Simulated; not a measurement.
# How long does CCSD(T) take for CH3NSi?

CH3NSi has 6 atoms, and is taken here as neutral and with spin multiplicity 1. A run at the CCSD(T)/def2-TZVPP level (146 basis functions) needed 11 s, on 2 threads of an Arm Neoverse V2.

Neighbour distances: Si–N 1.58 Å, Si–C 1.69 Å, N–H 1.01 Å, C–H 1.08 Å. Single points, computed with an electronic-structure code. Settings: def2-TZVPP (146 functions). Each run used 2 threads of an Arm Neoverse V2.
- PBE-D4: 1.0 s; energy −383.84956 hartree
- r²SCAN-D4: 2.1 s; energy −384.02801 hartree
- B3LYP-D4: 1.2 s; energy −384.13791 hartree
- PBE0-D4: 1.2 s; energy −383.87258 hartree, HOMO–LUMO gap 4.92 eV
- ωB97M-V: 4.2 s; energy −384.04893 hartree
- CCSD(T) (7 frozen orbitals): 11 s; energy −383.46636 hartree, correlation energy −0.53214 hartree

On like hardware and at like settings, r²SCAN-D4 took about 2.1 times as long as PBE-D4, ωB97M-V about 4.2 times and CCSD(T) about 11 times.

The CCSD(T) run was launched with `dft run in.yaml --threads 2 --pin off --events-out ev --progress --plain --max-ram 4352MiB`.

Each time is the wall time of a single run on a host shared with other jobs, which makes it rough. The program was a development build of December 2026, and later builds may differ in speed. Unless noted, its times include a search for a lower state from other starts. Results belong to these settings; their convergence is not shown here.
